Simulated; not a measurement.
# What HF and r²SCAN cost for AlSnSi2H4

AlSnSi2H4 has 8 atoms, and is taken here with a charge of +1 and with spin multiplicity 1. A run at the r²SCAN-D4/def2-SVP level (100 basis functions) took 2.6 s, on 2 threads of an Arm Neoverse V2. Every run below took under ten seconds.

Neighbour distances include: Sn–Si 2.65 Å, Al–Sn 2.67 Å, Si–Si 2.32 Å, Al–Si 2.52 Å. Single points, computed with an electronic-structure code. Each one ran with 2 threads of an Arm Neoverse V2.

| Method | Basis | Energy (hartree) | HOMO–LUMO gap (eV) | Wall time | Notes |
| --- | --- | --- | --- | --- | --- |
| r²SCAN-D4 | def2-SVP (100 functions) | −1037.53664 | 1.59 | 2.6 s | no search from other starts; core potential |
| HF | STO-3G (58 functions) | −6775.53579 | – | 0.97 s |  |

No ratio is drawn from the two times, since the runs differ in settings.

The r²SCAN-D4/def2-SVP run was launched with `dft run input.yaml --threads 2 --pin off --max-ram 4350MiB --events-out events.jsonl --progress --plain --runs-dir runs`.

Times are wall-clock times, each measured once on a shared host, where other jobs can slow it. The times of the program are those of a development build of December 2026. Unless noted, its times include a search for a lower state from other starts. The results hold for the settings shown, and need not be converged.
